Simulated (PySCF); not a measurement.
# The cost of calculations on CH6AsGeN

CH6AsGeN (SMILES [H]N=[CH][GeH2][AsH2]) has 10 atoms, and is taken here as neutral and with spin multiplicity 1. An NMR calculation at the PBE0/pcSseg-1 level (146 basis functions) finished in 12 s in PySCF, on 1 thread of an AMD EPYC 9R45 (Zen 5). Every run below took under a minute.

Neighbour distances include: Ge–As 2.40 Å, Ge–C 2.00 Å, C–N 1.25 Å, As–H 1.50 Å. NMR calculations with field gradients, computed with PySCF 2.14.0 (with in-house routines). Settings: pcSseg-1 (146 functions); density fitting.

| Method | Mean C shielding (ppm) | Mean H shielding (ppm) | HOMO–LUMO gap (eV) | Wall time | Hardware | Notes |
| --- | --- | --- | --- | --- | --- | --- |
| HCTH407 | −0.5 | 26.03 | 3.81 | 18 s | 1 thread, Intel Xeon Platinum 8488C (Sapphire Rapids) | continuum solvent, benzene; also a triplet excitation |
| PBE0 | 0.0 | 25.98 | 5.98 | 12 s | 1 thread, AMD EPYC 9R45 (Zen 5) | also fields on a grid |

No cost ratio is given, since the runs differ in hardware and settings.

Each time is the wall time of a single run on a host shared with other jobs, which makes it rough. The results hold for the settings shown, and need not be converged.
